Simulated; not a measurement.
# The cost of calculations on AlSnSiNH6

AlSnSiNH6 (SMILES [NH+]1=[SiH][SnH2][AlH2-]1) has 10 atoms, and is taken here as neutral and with spin multiplicity 1. A run at the r²SCAN-D4/def2-SVP level (106 basis functions) finished in 1.6 s, on 2 threads of an Intel Xeon 6975P-C (Granite Rapids). Every run below took under ten seconds.

Neighbour distances include: Sn–Si 2.58 Å, Al–Sn 3.00 Å, Si–N 1.71 Å, Al–N 1.83 Å. Single points, computed with an electronic-structure code. Each one ran with 2 threads of an Intel Xeon 6975P-C (Granite Rapids).

| Method | Basis | Energy (hartree) | HOMO–LUMO gap (eV) | Wall time | Notes |
| --- | --- | --- | --- | --- | --- |
| r²SCAN-D4 | def2-SVP (106 functions) | −804.35443 | 2.93 | 1.6 s | no search from other starts; core potential |
| HF | STO-3G (56 functions) | −6545.13647 | – | 0.59 s |  |

No ratio is drawn from the two times, since the runs differ in settings.

The r²SCAN-D4/def2-SVP run was launched with `dft run input.yaml --threads 2 --pin off --max-ram 4350MiB --events-out events.jsonl --progress --plain --runs-dir runs`.

Each time is the wall time of a single run on a host shared with other jobs, which makes it rough. The times of the program are those of a development build of December 2026. Unless noted, its times include a search for a lower state from other starts. Results belong to these settings; their convergence is not shown here.
